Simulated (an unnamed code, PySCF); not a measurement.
# C3H9BGeO2 at 3 levels of theory: results, times and hardware

C3H9BGeO2 (SMILES [GeH3][O]C1CBOC1) has 16 atoms, and is taken here as neutral and with spin multiplicity 1.

Neighbour distances include: Ge–O 1.74 Å, C–O 1.41 Å, B–O 1.33 Å, C–C 1.54 to 1.55 Å. Single points, run with the unnamed code. Each one ran with 4 threads of an Arm Neoverse V1.
- r²SCAN-D4 (def2-SVP, 161 functions; no search from other starts): 2.4 s; energy −2371.41918 hartree
- HF (STO-3G, 57 functions): 0.28 s; energy −2341.38109 hartree

Neighbour distances include: Ge–O 1.74 Å, C–O 1.41 Å, B–O 1.33 Å, C–C 1.54 to 1.55 Å. NMR calculation with field gradients, computed with PySCF 2.14.0 (with in-house routines). Settings: pcSseg-1 (188 functions); density fitting; PBE0. Result: mean C shielding 119.6 ppm, mean H shielding 27.63 ppm, HOMO–LUMO gap 7.88 eV.

The r²SCAN-D4/def2-SVP run was launched with `dft run input.yaml --threads 4 --pin off --max-ram 7830MiB --events-out events.jsonl --progress --plain --runs-dir runs`.

Times are wall-clock times, each measured once on a shared host, where other jobs can slow it. The unnamed code was a development build of December 2026, and later builds may differ in speed. Unless noted, its times include a search for a lower state from other starts. The results hold for the settings shown, and need not be converged.
